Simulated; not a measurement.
C4H6Cl2Ge at 3 levels of theory: results, times and hardware

C4H6Cl2Ge (SMILES ClC1=[CH][GeH2][CH2]C1Cl) has 13 atoms, and is taken here as neutral and with spin multiplicity 1. A run at the CCSD(T)/def2-SVP level (154 basis functions) finished in 33 s, on 4 threads of an Arm Neoverse V2. Every run below took under a minute.

Neighbour distances include: Ge–C 1.94 to 1.97 Å, C–Cl 1.74 to 1.83 Å, C–C 1.34 to 1.53 Å, Ge–H 1.54 Å. Single points, computed with an electronic-structure code. Each run used 4 threads of an Arm Neoverse V2.

Method   Basis                       Energy (hartree)  Correlation energy (hartree)  Wall time  Notes
MP2      def2-TZVPP (340 functions)  −3150.67659       −1.29160                      11 s       23 frozen orbitals
CCSD(T)  def2-SVP (154 functions)    −3149.76389       −1.13102                      33 s       23 frozen orbitals

No ratio is drawn from the two times, since the runs differ in settings.

Another geometry was used too. Neighbour distances include: Ge–C 1.95 to 1.98 Å, C–Cl 1.72 to 1.80 Å, C–C 1.33 to 1.52 Å, Ge–H 1.50 Å. Single point, computed with an electronic-structure code. Settings: def2-SVP (154 functions); no search from other starts. r²SCAN-D4 took 2.1 s on 4 threads of an Arm Neoverse V2. Result: energy −3152.59815 hartree.

The CCSD(T)/def2-SVP run was launched with:
    dft run input.yaml --threads 4 --pin off --max-ram 7830MiB --events-out events.jsonl --progress --plain --runs-dir runs

Each time is the wall time of a single run on a host shared with other jobs, which makes it rough. The times of the program are those of a development build of December 2026. Unless noted, its times include a search for a lower state from other starts. The results hold for the settings shown, and need not be converged.
